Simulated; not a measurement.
# What PBEsol and HSE06 cost for NbAl31N32

The system is a supercell of composition NbAl31N32 with a charge of −1 per cell. A run at the HSE06 level (64 atoms, 1×1×1 shifted k mesh) needed 13 s, on one NVIDIA GB200 GPU and 8 threads of an Arm Neoverse V2. Every run below took under five minutes.

Cell: 64 atoms, edges of 8.755 Å, angles of 90°, 10.49 Å³ per atom. Single point with forces, populations and analysis of states, computed with an electronic-structure code. Settings: plane waves to 420 eV with PAW; a 1×1×1 shifted k mesh; spin-polarised; symmetry off; total moment held. HSE06 took 13 s on one NVIDIA GB200 GPU and 8 threads of an Arm Neoverse V2. Result: gap 1.13 eV, largest force 0.558 eV/Å, net moment 1.00 μB.

The forces show that the atoms are well away from equilibrium.

Starting cell: 64 atoms, edges of 8.755 Å, angles of 90°, 10.49 Å³ per atom. Its atoms' positions may differ from those above. Relaxation of the atoms, computed with an electronic-structure code. Further output: populations. Settings: plane waves to 420 eV with PAW; a 1×1×1 shifted k mesh; spin-polarised; symmetry off. PBEsol took 74 s on 7 threads of an Arm Neoverse V2. Result: gap 0.44 eV, net moment 3.00 μB.

The HSE06 run was launched with `dft run in.yaml --threads 8 --pin off --max-ram 118750MiB --runs-dir r --events-out ev --progress --plain --backend cuda --devices 0, --max-vram 170GiB`.

Each time is the wall time of a single run on a host shared with other jobs, which makes it rough. Other jobs may have used the GPU too. The program was a development build of December 2026, and later builds may differ in speed. With spin, its times can include a search for a lower state. Gaps lie between the cell's highest filled and lowest empty level on the k mesh. The 1×1×1 mesh is coarse, and a denser one would cost more. The results hold for the settings shown, and need not be converged.
